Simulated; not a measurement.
How long does r²SCAN50 take for AlBSi2H6?

AlBSi2H6 has 10 atoms, and is taken here with a charge of −1 and with spin multiplicity 2. A run at the r²SCAN50-D3(BJ)/pcseg-2 level (216 basis functions) took 27 s, on 2 threads of an Arm Neoverse V2. Every run below took under a minute.

Neighbour distances include: Al–Si 2.44 to 2.45 Å, B–Si 1.85 Å, Al–B 2.01 Å, Si–H 1.49 to 1.56 Å. Single points, run with an electronic-structure code. Each one ran with 2 threads of an Arm Neoverse V2.

Method            Basis                       Energy (hartree)  Wall time  Notes
BHLYP-D3(BJ)-ATM  def2-mTZVP (103 functions)  −849.78791        5.5 s      unrestricted
r²SCAN50-D3(BJ)   pcseg-2 (216 functions)     −849.71675        27 s       restricted open-shell

No cost ratio is given, since the runs differ in settings.

The r²SCAN50-D3(BJ)/pcseg-2 run was launched with:
    dft run in.yaml --threads 2 --pin off --events-out ev --progress --plain --max-ram 4352MiB

Times are wall-clock times, each measured once on a host shared with other jobs, which makes it rough. The program was a development build of December 2026, and later builds may differ in speed. Unless noted, its times include a search for a lower state from other starts. Results belong to these settings; their convergence is not shown here.
